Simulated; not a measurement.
# The cost of calculations on Ba5O5

Ba5O5 has 10 atoms, and is taken here with a charge of −1 and with spin multiplicity 2. A run at the B3LYP-D4/def2-SVP level (220 basis functions) took 34 s, on 4 threads of an Arm Neoverse V1, building on an earlier run. Every run below took under a minute.

Neighbour distances: Ba–Ba 3.67 to 4.49 Å, Ba–O 2.16 to 2.87 Å. Single points, run with an electronic-structure code. Settings: def2-SVP (220 functions); unrestricted; no search from other starts; core potential. Each one ran with 4 threads of an Arm Neoverse V1.
- PBE-D4 (started from an earlier run): 22 s; energy −503.46416 hartree
- B3LYP-D4 (started from an earlier run): 34 s; energy −503.78079 hartree
- PBE0-D4: 35 s; energy −503.29841 hartree

No ratio to PBE-D4 is drawn for B3LYP-D4 or PBE0-D4, because of different settings or a start from an earlier run. The highest filled level lies above zero in at least one run, where the extra charge is then held only by the finite basis.

The B3LYP-D4 run was launched with `dft run in.yaml --threads 4 --pin off --events-out ev --progress --plain --max-ram 4787MiB`.

Each time is the wall time of a single run on a shared host, where other jobs can slow it. The times of the program are those of a development build of December 2026. The results hold for the settings shown, and need not be converged.
